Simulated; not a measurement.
# Timings for Li6: PBE, RPA@PBE and more

Li6 has 6 atoms, and is taken here with a charge of −1 and with spin multiplicity 2. A run at the RPA@PBE/def2-TZVPD level (102 basis functions) took 1.8 s, on 4 threads of an Arm Neoverse V2, building on an earlier run. Every run below took under a minute.

Neighbour distances: Li–Li 2.91 to 3.18 Å. Single points, computed with an electronic-structure code. Settings: unrestricted. Each run used 4 threads of an Arm Neoverse V2.

| Method | Basis | Energy (hartree) | Correlation energy (hartree) | Wall time | Notes |
| --- | --- | --- | --- | --- | --- |
| PBE | def2-TZVPD (102 functions) | −44.98702 | – | 1.3 s | no search from other starts; started from an earlier run |
| revPBE | def2-TZVPD (102 functions) | −45.12492 | – | 1.9 s | no search from other starts; started from an earlier run |
| r²SCAN | def2-TZVPD (102 functions) | −45.08592 | – | 13 s | no search from other starts; started from an earlier run; also forces |
| HF | def2-TZVPD (102 functions) | −44.67354 | – | 0.75 s | no search from other starts; started from an earlier run |
| B3LYP | 6-31G* (84 functions) | −45.13381 | – | 4.3 s |  |
| BHLYP | def2-TZVPD (102 functions) | −45.07860 | – | 3.0 s | no search from other starts; started from an earlier run |
| ωB97M-V | def2-TZVPD (102 functions) | −45.03164 | – | 13 s | no search from other starts; started from an earlier run |
| PBE-QIDH | def2-TZVPD (102 functions) | −45.01097 | – | 7.5 s | no frozen orbitals; no search from other starts; started from an earlier run |
| MP2 | def2-TZVPD (102 functions) | −44.92018 | −0.24664 | 0.55 s | no frozen orbitals; no search from other starts; started from an earlier run |
| RPA@PBE | def2-TZVPD (102 functions) | −45.24124 | −0.59542 | 1.8 s | no frozen orbitals; no search from other starts; started from an earlier run |

No ratio to PBE/def2-TZVPD is drawn for the higher levels, because of different settings or a start from an earlier run. The highest filled level lies above zero in at least one run, where the extra charge is then held only by the finite basis. ⟨S²⟩ of the unrestricted determinant reaches 2.08, against 0.75 for a pure spin state.

The RPA@PBE/def2-TZVPD run was launched with `dft run in.yaml --threads 4 --pin off --events-out ev --progress --plain --max-ram 3916MiB`.

Each time is the wall time of a single run on a host shared with other jobs, which makes it rough. The times of the program are those of a development build of December 2026. Unless noted, its times include a search for a lower state from other starts. Results belong to these settings; their convergence is not shown here.
